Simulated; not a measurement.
# How long does HSE06 take for Ga63AsO96?

The system is a supercell of composition Ga63AsO96 with a charge of −1 per cell. A run at the HSE06 level (160 atoms, 1×1×1 k mesh) needed 2.1 min, on one NVIDIA H100 GPU and 4 threads of an AMD EPYC 7R13 (Zen 3), building on an earlier run. Every run below took under five minutes.

Cell: 160 atoms, edges of 12.456, 12.333 and 11.754 Å, angles of 90°, 103.7° and 90°, 10.96 Å³ per atom. Single points with forces, computed with an electronic-structure code. Settings: spin-polarised; total moment held. Hardware for each run: one NVIDIA H100 GPU and 4 threads of an AMD EPYC 7R13 (Zen 3).

| Method | Basis | k mesh | Gap (eV) | Largest force (eV/Å) | Net moment (μB) | Wall time | Notes |
| --- | --- | --- | --- | --- | --- | --- | --- |
| PBE | PAW (an earlier set), 420 eV | 2×2×2 shifted | none | 0.188 | 1.00 | 73 s | started from an earlier run; also populations, field gradients and analysis of states |
| r²SCAN | PAW (an earlier set), 500 eV | 1×1×1 | 0.04 | 0.324 | 1.00 | 6.5 s |  |
| HSE06 | PAW (an earlier set), 420 eV | 1×1×1 | 0.17 | 0.347 | 1.00 | 2.1 min | started from an earlier run; also populations, field gradients and analysis of states |

No ratio to PBE is drawn for r²SCAN or HSE06, since the runs differ in settings. At one k point in this cell, the results of HSE06 may be off.

Each time is the wall time of a single run on a host shared with other jobs, which makes it rough. Other jobs may have used the GPU too. The program was a development build of December 2026, and later builds may differ in speed. With spin, its times can include a search for a lower state. Gaps lie between the cell's highest filled and lowest empty level on the k mesh. The results hold for the settings shown, and need not be converged.
